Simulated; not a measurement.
# How long does CCSD(T) take for CH3ClFGeN?

CH3ClFGeN (SMILES C=[N][GeH]([F])[Cl]) has 8 atoms, and is taken here as neutral and with spin multiplicity 1. A run at the CCSD(T)/def2-TZVPP level (225 basis functions) took 39 s, on 4 threads of an Intel Xeon 6975P-C (Granite Rapids). Every run below took under a minute.

Neighbour distances include: Ge–Cl 2.15 Å, Ge–F 1.72 Å, Ge–N 1.83 Å, C–N 1.26 Å. Single points, run with an electronic-structure code. Each run used 4 threads of an Intel Xeon 6975P-C (Granite Rapids).

| Method | Basis | Energy (hartree) | Correlation energy (hartree) | HOMO–LUMO gap (eV) | Dipole (D) | Wall time | Notes |
| --- | --- | --- | --- | --- | --- | --- | --- |
| LDA | def2-TZVPP (225 functions) | −2725.78090 | – | 3.72 | – | 0.75 s |  |
| BLYP-D4 | def2-TZVPP (225 functions) | −2731.90354 | – | 3.90 | – | 1.1 s |  |
| B97M-V | def2-TZVPP (225 functions) | −2731.32369 | – | 4.59 | – | 3.1 s |  |
| r²SCAN-D4 | def2-TZVPP (225 functions) | −2731.74230 | – | 4.37 | 2.48 | 2.1 s | also forces |
| HSE06-D4 | def2-TZVPP (225 functions) | −2731.24174 | – | 5.58 | – | 2.0 s |  |
| PBE0-D4 | def2-TZVPP (225 functions) | −2731.25795 | – | 6.37 | – | 1.8 s |  |
| ωB97X-V | def2-TZVPP (225 functions) | −2731.55241 | – | 11.11 | – | 3.7 s |  |
| B2PLYP | def2-TZVPP (225 functions) | −2731.24993 | – | – | – | 3.1 s | 17 frozen orbitals |
| MP2 | def2-QZVPP (420 functions) | −2729.97923 | −1.37386 | – | – | 12 s | 17 frozen orbitals |
| RPA@PBE | def2-TZVPP (225 functions) | −2730.09118 | −1.62910 | – | – | 2.6 s | 17 frozen orbitals |
| CCSD(T) | def2-TZVPP (225 functions) | −2729.65270 | −1.11135 | – | – | 39 s | 17 frozen orbitals |

At the same numerical settings on the same kind of machine, B2PLYP/def2-TZVPP took about 2.7 times as long as BLYP-D4/def2-TZVPP, RPA@PBE/def2-TZVPP about 2.3 times and CCSD(T)/def2-TZVPP about 33 times. No ratio to BLYP-D4/def2-TZVPP is drawn for r²SCAN-D4/def2-TZVPP or MP2/def2-QZVPP, since the runs differ in settings.

The CCSD(T)/def2-TZVPP run was launched with `dft run in.yaml --threads 4 --pin off --events-out ev --progress --plain --max-ram 10444MiB`.

Times are wall-clock times, each measured once on a host shared with other jobs, which makes it rough. The program was a development build of December 2026, and later builds may differ in speed. Unless noted, its times include a search for a lower state from other starts. Results belong to these settings; their convergence is not shown here.
